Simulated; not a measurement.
# What PBE and CCSD(T) cost for SiNH5S

SiNH5S has 8 atoms, and is taken here as neutral and with spin multiplicity 1. A run at the CCSD(T)/def2-TZVPP level (185 basis functions) took 29 s, on 2 threads of an Intel Xeon Platinum 8259CL (Cascade Lake). Every run below took under a minute.

Neighbour distances: Si–N 1.60 Å, S–H 1.34 Å, Si–H 1.48 to 1.49 Å, N–H 1.01 Å. No bond of normal length joins SiNH3 and H2S, which come within 2.77 Å. Single points, run with an electronic-structure code. Each one ran with 2 threads of an Intel Xeon Platinum 8259CL (Cascade Lake).

| Method | Basis | Energy (hartree) | Correlation energy (hartree) | HOMO–LUMO gap (eV) | Wall time | Notes |
| --- | --- | --- | --- | --- | --- | --- |
| BLYP-D4 | def2-TZVPP (185 functions) | −745.43974 | – | – | 2.4 s |  |
| PBE-D4 | def2-TZVPP (185 functions) | −745.06350 | – | – | 2.1 s |  |
| B97M-V | def2-TZVPP (185 functions) | −745.26272 | – | – | 7.0 s |  |
| r²SCAN-D4 | def2-TZVPP (185 functions) | −745.36399 | – | – | 3.4 s |  |
| B3LYP-D4 | def2-TZVPP (185 functions) | −745.50465 | – | – | 2.9 s |  |
| PBE0-D4 | def2-TZVPP (185 functions) | −745.12278 | – | 6.03 | 2.8 s |  |
| ωB97M-V | def2-TZVPP (185 functions) | −745.37336 | – | – | 8.0 s |  |
| B2PLYP | def2-TZVPP (185 functions) | −745.15579 | – | – | 4.6 s | 11 frozen orbitals |
| MP2 | def2-QZVPP (347 functions) | −744.42023 | −0.57479 | – | 17 s | 11 frozen orbitals |
| RPA@PBE | def2-TZVPP (185 functions) | −744.70067 | −0.92432 | – | 4.7 s | 11 frozen orbitals |
| CCSD(T) | def2-TZVPP (185 functions) | −744.42098 | −0.59948 | – | 29 s | 11 frozen orbitals |

On like hardware and at like settings, B2PLYP/def2-TZVPP took about 2.2 times as long as PBE-D4/def2-TZVPP, RPA@PBE/def2-TZVPP about 2.3 times and CCSD(T)/def2-TZVPP about 14 times. No ratio to PBE-D4/def2-TZVPP is drawn for MP2/def2-QZVPP, since the runs differ in settings.

The CCSD(T)/def2-TZVPP run was launched with `dft run in.yaml --threads 2 --pin off --events-out ev --progress --plain --max-ram 4352MiB`.

Each time is the wall time of a single run on a shared host, where other jobs can slow it. The times of the program are those of a development build of December 2026. Unless noted, its times include a search for a lower state from other starts. Results belong to these settings; their convergence is not shown here.
